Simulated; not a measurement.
# What PBE and CCSD(T) cost for Cs5

Cs5 has 5 atoms, and is taken here with a charge of +1 and with spin multiplicity 1. A run at the CCSD(T)/def2-TZVPP level (180 basis functions) needed 2.4 min, on 4 threads of an Arm Neoverse V2, building on an earlier run. Every run below took under five minutes.

Neighbour distances: Cs–Cs 5.12 to 5.71 Å. Single points, computed with an electronic-structure code. Settings: no search from other starts; core potential; started from an earlier run. Each one ran with 4 threads of an Arm Neoverse V2.

| Method | Basis | Energy (hartree) | Correlation energy (hartree) | HOMO–LUMO gap (eV) | Wall time | Notes |
| --- | --- | --- | --- | --- | --- | --- |
| PBE | def2-TZVP (145 functions) | −100.68502 | – | 0.54 | 3.2 s |  |
| B97M-V | def2-TZVP (145 functions) | −100.71604 | – | 0.46 | 20 s |  |
| r²SCAN | def2-TZVP (145 functions) | −100.68099 | – | 0.60 | 8.0 s |  |
| LC-ωPBE | def2-TZVP (145 functions) | −100.73919 | – | 3.22 | 3.6 s |  |
| PBE0 | def2-TZVP (145 functions) | −100.64532 | – | 1.19 | 3.5 s |  |
| r²SCANh | def2-TZVP (145 functions) | −100.64739 | – | 0.84 | 9.0 s |  |
| PBE-QIDH | def2-TZVP (145 functions) | −100.33566 | – | – | 7.0 s | no frozen orbitals |
| MP2 | def2-TZVP (145 functions) | −99.73164 | −0.55039 | – | 1.4 s | no frozen orbitals |
| RPA@PBE | def2-TZVP (145 functions) | −100.01905 | −0.85689 | – | 6.5 s | no frozen orbitals |
| CCSD(T) | def2-TZVPP (180 functions) | −100.00631 | −0.82501 | – | 2.4 min | no frozen orbitals |

No ratio to PBE/def2-TZVP is drawn for the higher levels, because of different settings or a start from an earlier run.

The CCSD(T)/def2-TZVPP run was launched with `dft run in.yaml --threads 4 --pin off --events-out ev --progress --plain --max-ram 3916MiB`.

Each time is the wall time of a single run on a host shared with other jobs, which makes it rough. The times of the program are those of a development build of December 2026. Results belong to these settings; their convergence is not shown here.
